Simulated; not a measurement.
# Timings for BH2SF: PBE, CCSD(T) and more

BH2SF (SMILES FBS) has 5 atoms, and is taken here as neutral and with spin multiplicity 3, which need not be its ground state. A run at the CCSD(T)/def2-SVPD level (86 basis functions) finished in 63 s, on 1 thread of an Arm Neoverse V1. Every run below took under five minutes.

Neighbour distances: B–S 1.79 Å, B–F 1.32 Å, S–H 1.34 Å, B–H 1.19 Å. Single points, computed with an electronic-structure code. Settings: unrestricted. Hardware for each run: 1 thread of an Arm Neoverse V1.

| Method | Basis | Energy (hartree) | Correlation energy (hartree) | Wall time | Notes |
| --- | --- | --- | --- | --- | --- |
| PBE | def2-SVPD (86 functions) | −523.44420 | – | 18 s |  |
| SVWN5 | def2-SVPD (86 functions) | −521.45696 | – | 10 s |  |
| r²SCAN | def2-SVPD (86 functions) | −523.66466 | – | 55 s |  |
| HF | def2-SVPD (86 functions) | −522.49348 | – | 6.9 s |  |
| B3LYP | def2-SVPD (86 functions) | −523.77142 | – | 27 s |  |
| PBE0 | def2-SVPD (86 functions) | −523.48014 | – | 22 s |  |
| ωB97M-V | def2-SVPD (86 functions) | −523.67752 | – | 2.8 min |  |
| B2PLYP | def2-SVPD (86 functions) | −523.50514 | – | 16 s | 7 frozen orbitals |
| MP2 | def2-SVPD (86 functions) | −522.89086 | −0.39738 | 7.8 s | 7 frozen orbitals |
| RPA@PBE0 | def2-SVPD (86 functions) | −523.07477 | −0.59779 | 38 s | 7 frozen orbitals |
| CCSD(T) | def2-SVPD (86 functions) | −522.93586 | −0.44238 | 63 s | 7 frozen orbitals |
| CCSDT | STO-3G (21 functions) | −516.69560 | −0.09141 | 1.7 s | 7 frozen orbitals |
| CCSDT(Q) | STO-3G (21 functions) | −516.69559 | −0.09140 | 2.3 s | 7 frozen orbitals |
| CCSDTQ | STO-3G (21 functions) | −516.69552 | −0.09133 | 2.2 min | 7 frozen orbitals |
| full CI | STO-3G (21 functions) | −516.69547 | – | 32 s | 7 frozen orbitals |

No ratio to PBE/def2-SVPD is drawn for the higher levels, because of different settings or searches for a lower state. MP2/def2-SVPD gives 90 % of the correlation energy of CCSD(T)/def2-SVPD.

The CCSD(T)/def2-SVPD run was launched with `dft run in.yaml --threads 1 --pin off --max-ram 2610MiB --events-out events.jsonl --progress --plain --runs-dir runs`.

Each time is the wall time of a single run on a shared host, where other jobs can slow it. The program was a development build of December 2026, and later builds may differ in speed. Unless noted, its times include a search for a lower state from other starts. The results hold for the settings shown, and need not be converged.
